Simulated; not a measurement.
# The cost of calculations on Li4Al2

Li4Al2 has 6 atoms, and is taken here with a charge of −1 and with spin multiplicity 2. A run at the PBE0-D4/def2-TZVPD level (154 basis functions) needed 3.6 s, on 4 threads of an Intel Xeon 6975P-C (Granite Rapids), building on an earlier run.

Neighbour distances: Al–Al 2.53 Å, Li–Al 2.64 to 2.80 Å, Li–Li 2.96 to 3.18 Å. Single points, computed with an electronic-structure code. Settings: def2-TZVPD (154 functions); unrestricted; no search from other starts; started from an earlier run. Each one ran with 4 threads of an Intel Xeon 6975P-C (Granite Rapids).
- PBE-D4: 1.8 s; energy −514.63322 hartree
- PBE0-D4: 3.6 s; energy −514.68394 hartree

No ratio is drawn from the two times, because of a start from an earlier run. The highest filled level lies above zero in at least one run, where the extra charge is then held only by the finite basis.

The PBE0-D4 run was launched with `dft run in.yaml --threads 4 --pin off --events-out ev --progress --plain --max-ram 3916MiB`.

Times are wall-clock times, each measured once on a host shared with other jobs, which makes it rough. The program was a development build of December 2026, and later builds may differ in speed. Results belong to these settings; their convergence is not shown here.
